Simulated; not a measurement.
B18N18H at 4 levels of theory: results, times and hardware

The system is a supercell of composition B18N18H with a charge of +1 per cell. A run at the HSE06 level (37 atoms, 1×1×1 shifted k mesh) needed 7.0 s, on one NVIDIA H100 GPU and 2 threads of an AMD EPYC 7R13 (Zen 3). Every run below took under ten seconds.

Cell: 37 atoms, edges of 7.465, 7.465 and 6.495 Å, angles of 90°, 90° and 120°, 8.47 Å³ per atom. Single points with forces, computed with an electronic-structure code. Settings: no spin polarisation. Hardware for each run: one NVIDIA H100 GPU and 2 threads of an AMD EPYC 7R13 (Zen 3).

Method  Basis                         k mesh         Gap (eV)  Largest force (eV/Å)  Wall time
LDA     PAW (an earlier set), 420 eV  1×1×1 shifted  4.25      0.139                 2.0 s
PBE     PAW (an earlier set), 420 eV  2×2×2 shifted  4.11      0.267                 2.6 s
r²SCAN  PAW (an earlier set), 500 eV  1×1×1 shifted  4.97      0.091                 1.9 s
HSE06   PAW (an earlier set), 420 eV  1×1×1 shifted  5.81      0.093                 7.0 s

No ratio to PBE is drawn for r²SCAN or HSE06, since the runs differ in settings. From LDA to HSE06 the gap goes from 4.25 to 5.81 eV.

Times are wall-clock times, each measured once on a host shared with other jobs, which makes it rough. Other jobs may have used the GPU too. The program was a development build of December 2026, and later builds may differ in speed. Gaps lie between the cell's highest filled and lowest empty level on the k mesh. The 1×1×1 mesh is coarse, and a denser one would cost more. Results belong to these settings; their convergence is not shown here.
